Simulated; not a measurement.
# C3H6CaO: results and run times by method

C3H6CaO has 11 atoms, and is taken here as neutral and with spin multiplicity 1. A run at the r²SCAN-D4/def2-SVP level (110 basis functions) needed 2.8 s, on 2 threads of an Arm Neoverse V1. Every run below took under ten seconds.

Neighbour distances include: Ca–O 1.91 Å, Ca–C 2.56 to 2.75 Å, C–O 1.33 Å, C–C 1.51 Å. Single points, computed with an electronic-structure code. Each one ran with 2 threads of an Arm Neoverse V1.

| Method | Basis | Energy (hartree) | Wall time | Notes |
| --- | --- | --- | --- | --- |
| r²SCAN-D4 | def2-SVP (110 functions) | −870.30289 | 2.8 s | no search from other starts |
| HF | STO-3G (39 functions) | −859.31696 | 0.22 s |  |

No cost ratio is given, since the runs differ in settings.

The r²SCAN-D4/def2-SVP run was launched with `dft run input.yaml --threads 2 --pin off --max-ram 4350MiB --events-out events.jsonl --progress --plain --runs-dir runs`.

Each time is the wall time of a single run on a host shared with other jobs, which makes it rough. The program was a development build of December 2026, and later builds may differ in speed. Unless noted, its times include a search for a lower state from other starts. The results hold for the settings shown, and need not be converged.
